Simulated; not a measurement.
# The cost of calculations on InAlSnSiH2

InAlSnSiH2 has 6 atoms, and is taken here with a charge of +1 and with spin multiplicity 2. A run at the r²SCAN-D4/def2-SVP level (98 basis functions) took 4.8 s, on 2 threads of an Intel Xeon 6975P-C (Granite Rapids). Every run below took under a minute.

Neighbour distances: Sn–Si 2.57 Å, Al–Sn 2.70 Å, Al–Si 2.59 Å, Al–H 1.56 to 1.68 Å. No bond of normal length joins AlSnSiH2 and In, which come within 2.61 Å. Single points, computed with an electronic-structure code. Settings: unrestricted. Each one ran with 2 threads of an Intel Xeon 6975P-C (Granite Rapids).
- r²SCAN-D4 (def2-SVP, 98 functions; no search from other starts; core potential): 4.8 s; energy −937.21926 hartree
- HF (STO-3G, 74 functions): 12 s; energy −12171.70318 hartree

No cost ratio is given, since the runs differ in settings. ⟨S²⟩ of the unrestricted determinant reaches 1.05, against 0.75 for a pure spin state.

The r²SCAN-D4/def2-SVP run was launched with `dft run input.yaml --threads 2 --pin off --max-ram 4350MiB --events-out events.jsonl --progress --plain --runs-dir runs`.

Each time is the wall time of a single run on a shared host, where other jobs can slow it. The times of the program are those of a development build of December 2026. Unless noted, its times include a search for a lower state from other starts. The results hold for the settings shown, and need not be converged.
